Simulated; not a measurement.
# How long does r²SCAN take for CH7BGeSi?

CH7BGeSi (SMILES BC[SiH]=[GeH2]) has 11 atoms, and is taken here as neutral and with spin multiplicity 1. A run at the r²SCAN-D4/def2-SVP level (113 basis functions) needed 1.2 s, on 2 threads of an Intel Xeon 6975P-C (Granite Rapids).

Neighbour distances include: Ge–Si 2.34 Å, Si–C 1.93 Å, B–C 1.54 Å, Ge–H 1.60 to 1.62 Å. Single points, computed with an electronic-structure code. Each run used 2 threads of an Intel Xeon 6975P-C (Granite Rapids).

| Method | Basis | Energy (hartree) | HOMO–LUMO gap (eV) | Wall time | Notes |
| --- | --- | --- | --- | --- | --- |
| r²SCAN-D4 | def2-SVP (113 functions) | −2433.09240 | 2.40 | 1.2 s | no search from other starts |
| HF | STO-3G (44 functions) | −2403.08831 | – | 0.18 s |  |

No cost ratio is given, since the runs differ in settings.

The r²SCAN-D4/def2-SVP run was launched with `dft run input.yaml --threads 2 --pin off --max-ram 4350MiB --events-out events.jsonl --progress --plain --runs-dir runs`.

Each time is the wall time of a single run on a shared host, where other jobs can slow it. The times of the program are those of a development build of December 2026. Unless noted, its times include a search for a lower state from other starts. The results hold for the settings shown, and need not be converged.
